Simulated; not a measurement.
# C4H8AlB at 3 levels of theory: results, times and hardware

C4H8AlB has 14 atoms, and is taken here as neutral and with spin multiplicity 1. A run at the CCSD(T)/def2-SVP level (128 basis functions) needed 11 s, on 2 threads of an Intel Xeon 6975P-C (Granite Rapids).

Neighbour distances include: Al–C 1.97 Å, Al–B 2.13 Å, C–C 1.30 to 1.34 Å, B–C 1.65 Å. Single points, run with an electronic-structure code. Each run used 2 threads of an Intel Xeon 6975P-C (Granite Rapids).
- MP2 (def2-TZVPP, 309 functions; 10 frozen orbitals): 7.5 s; energy −423.54745 hartree, correlation energy −0.84755 hartree
- CCSD(T) (def2-SVP, 128 functions; 10 frozen orbitals): 11 s; energy −423.20585 hartree, correlation energy −0.79035 hartree

No ratio is drawn from the two times, since the runs differ in settings.

Another geometry was used too. Neighbour distances include: Al–C 2.01 Å, Al–B 2.04 Å, C–C 1.28 to 1.33 Å, B–C 1.68 Å. Single point, computed with an electronic-structure code. Settings: def2-SVP (128 functions); no search from other starts. r²SCAN-D4 took 2.1 s on 2 threads of an Intel Xeon 6975P-C (Granite Rapids). Result: energy −424.07056 hartree, HOMO–LUMO gap 3.99 eV.

The CCSD(T)/def2-SVP run was launched with `dft run input.yaml --threads 2 --pin off --max-ram 5220MiB --events-out events.jsonl --progress --plain --runs-dir runs`.

Times are wall-clock times, each measured once on a host shared with other jobs, which makes it rough. The times of the program are those of a development build of December 2026. Unless noted, its times include a search for a lower state from other starts. The results hold for the settings shown, and need not be converged.
